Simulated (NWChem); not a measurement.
The cost of calculations on BSiH4O2

BSiH4O2 (SMILES OB(O)[SiH2]) has 8 atoms, and is taken here as neutral and with spin multiplicity 2. A run at the PBE0/def2-SVP level (80 basis functions) needed 49 s in NWChem, on 1 thread of an AMD EPYC 7B13 (Zen 3). Every run below took under a minute.

Neighbour distances: B–Si 1.91 Å, B–O 1.36 to 1.38 Å, Si–H 1.45 to 1.47 Å, O–H 0.95 to 0.96 Å. Single points with forces, computed with NWChem 7.3.0. Settings: unrestricted.

Method  Basis                      Energy (hartree)  Dipole (D)  Wall time  Hardware
SVWN5   6-31+G* (84 functions)     −464.68589        1.63        23 s       1 thread, Intel Xeon 6975P-C (Granite Rapids)
HF      def2-SVPD (122 functions)  −465.51783        1.42        38 s       1 thread, Intel Xeon 6975P-C (Granite Rapids)
B3LYP   6-31G* (68 functions)      −467.22832        1.68        47 s       1 thread, Intel Xeon Platinum 8488C (Sapphire Rapids)
PBE0    def2-SVP (80 functions)    −466.70015        1.62        49 s       1 thread, AMD EPYC 7B13 (Zen 3)

No ratio to SVWN5/6-31+G* is drawn for B3LYP/6-31G* or PBE0/def2-SVP, since the runs differ in hardware and settings.

The PBE0/def2-SVP run was launched with:
    python run.py

Each time is the wall time of a single run on a shared host, where other jobs can slow it. The results hold for the settings shown, and need not be converged.
